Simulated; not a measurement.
What HF and r²SCAN cost for C6H5N

C6H5N (SMILES N#CC#CC1CC1) has 12 atoms, and is taken here as neutral and with spin multiplicity 1. A run at the r²SCAN-D4/def2-SVP level (123 basis functions) took 2.0 s, on 2 threads of an Intel Xeon at 2.7 GHz.

Neighbour distances: C–N 1.15 Å, C–C 1.21 to 1.51 Å, C–H 1.08 Å. Single points, computed with an electronic-structure code. Each run used 2 threads of an Intel Xeon at 2.7 GHz.

Method     Basis                     Energy (hartree)  Wall time  Notes
r²SCAN-D4  def2-SVP (123 functions)  −285.90296        2.0 s      no search from other starts
HF         STO-3G (40 functions)     −280.94402        0.38 s

No cost ratio is given, since the runs differ in settings.

The r²SCAN-D4/def2-SVP run was launched with:
    dft run input.yaml --threads 2 --pin off --max-ram 4350MiB --events-out events.jsonl --progress --plain --runs-dir runs

Each time is the wall time of a single run on a host shared with other jobs, which makes it rough. The times of the program are those of a development build of December 2026. Unless noted, its times include a search for a lower state from other starts. The results hold for the settings shown, and need not be converged.
